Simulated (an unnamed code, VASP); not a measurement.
# The cost of calculations on ScB

The system is a crystal of composition ScB. A run at the HSE06 level (2 atoms, 5×5×5 k mesh) finished in 84 s in VASP, with 1 MPI rank on an Intel Xeon.

Cell: 2 atoms, space group Pm-3m, edges of 2.965 Å, angles of 90°, 13.04 Å³ per atom. Single points, run with VASP 6.6.1. Settings: a 14×14×14 k mesh; no spin polarisation.
- PBE (plane waves to 520 eV with PAW (B, Sc_sv)): 66 s with 1 MPI rank on an Intel Xeon Platinum 8375C (Ice Lake); no gap, pressure 0.2 GPa
- r²SCAN (plane waves to 550 eV with PAW (B, Sc_sv)): 36 s with 1 MPI rank on an Intel Xeon 6975P-C (Granite Rapids); no gap, pressure 0.8 GPa

No ratio is drawn from the two times, since the runs differ in hardware and settings. The time of r²SCAN includes a first step with PBE, which took 11 s. A busy host probably lengthened the runs of PBE and r²SCAN.

Starting cell: 2 atoms, space group Pm-3m, edges of 2.964 Å, angles of 90°, 13.02 Å³ per atom. Relaxation of cell and atoms, computed with the unnamed code. Settings: plane waves to 500 eV with PAW; a 14×14×14 k mesh; no spin polarisation; r²SCAN. Result: relaxed volume 13.05 Å³/atom, no gap.

Another cell: 2 atoms, space group Pm-3m, edges of 2.767 Å, angles of 90°, 10.59 Å³ per atom. Single point with fields on a grid, computed with VASP 6.6.1. Settings: plane waves to 420 eV with PAW (B, Sc_sv); a 5×5×5 k mesh; no spin polarisation. HSE06 took 84 s with 1 MPI rank on an Intel Xeon. Result: no gap, pressure 39.5 GPa.

The time of HSE06 includes a first step with PBE, which took 2.6 s.

Each step of the HSE06 run was launched with `mpirun -np 1 vasp_std > vasp.out`.

Times are wall-clock times, each measured once on a shared host, where other jobs can slow it. The 5×5×5 mesh is coarse, and a denser one would cost more. The results hold for the settings shown, and need not be converged.
